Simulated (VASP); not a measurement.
# DyC2: results and run times by method

The system is a crystal of composition DyC2. A run at the r²SCAN level (3 atoms, 10×10×10 k mesh) needed 42 min in VASP, with 1 MPI rank on an AMD EPYC (Zen 5).

Cell: 3 atoms, space group I4/mmm, edges of 4.032 Å, angles of 126°, 126° and 79.8°, 13.80 Å³ per atom. Single points with forces, stress and populations, computed with VASP 6.6.1. Settings: a 10×10×10 k mesh; spin-polarised.
- LDA (plane waves to 600 eV with PAW (C, Dy)): 6.4 min with 1 MPI rank on an Intel Xeon; no gap, pressure −6.4 GPa, largest force 0.209 eV/Å, net moment 4.56 μB
- PBEsol (plane waves to 600 eV with PAW (C, Dy)): 8.8 min with 1 MPI rank on an Intel Xeon; no gap, pressure −2.0 GPa, largest force 0.155 eV/Å, net moment 4.58 μB
- r²SCAN (plane waves to 800 eV with PAW (C, Dy); also fields on a grid): 42 min with 1 MPI rank on an AMD EPYC (Zen 5); no gap, pressure 3.1 GPa, largest force 0.684 eV/Å, net moment 4.62 μB

No ratio to LDA is drawn for r²SCAN, since the runs differ in hardware and settings. The time of r²SCAN includes a first step with PBE, which took 18 min.

Each step of the r²SCAN run was launched with `mpirun -np 1 vasp_std > vasp.out`.

Each time is the wall time of a single run on a shared host, where other jobs can slow it. Some runs may not have reached the lowest state. The results hold for the settings shown, and need not be converged.
